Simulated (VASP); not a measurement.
# Ba at 2 levels of theory: results, times and hardware

The system is a crystal of composition Ba. A relaxation of cell and atoms at the r²SCAN level (1 atom, 15×15×15 k mesh) needed 54 min in VASP, with 1 MPI rank on an Intel Xeon.

Starting cell: 1 atom, space group R-3m, edges of 4.173 Å, angles of 70.5°, 62.54 Å³ per atom. Relaxations of cell and atoms, computed with VASP 6.6.1. Settings: no spin polarisation.
- PBEsol (plane waves to 500 eV with PAW (Ba_sv); 12×12×12 mesh): 11 min with 1 MPI rank on an AMD EPYC (Zen 3); relaxed volume 59.00 Å³/atom, no gap
- r²SCAN (plane waves to 550 eV with PAW (Ba_sv); 15×15×15 mesh): 54 min with 1 MPI rank on an Intel Xeon; relaxed volume 67.43 Å³/atom, no gap

No cost ratio is given, since the runs differ in hardware and settings. The time of r²SCAN includes a first relaxation with PBE, which took 8.1 min.

Each step of the r²SCAN run was launched with `mpirun -np 1 vasp_std > vasp.out`.

Each time is the wall time of a single run on a host shared with other jobs, which makes it rough. Results belong to these settings; their convergence is not shown here.
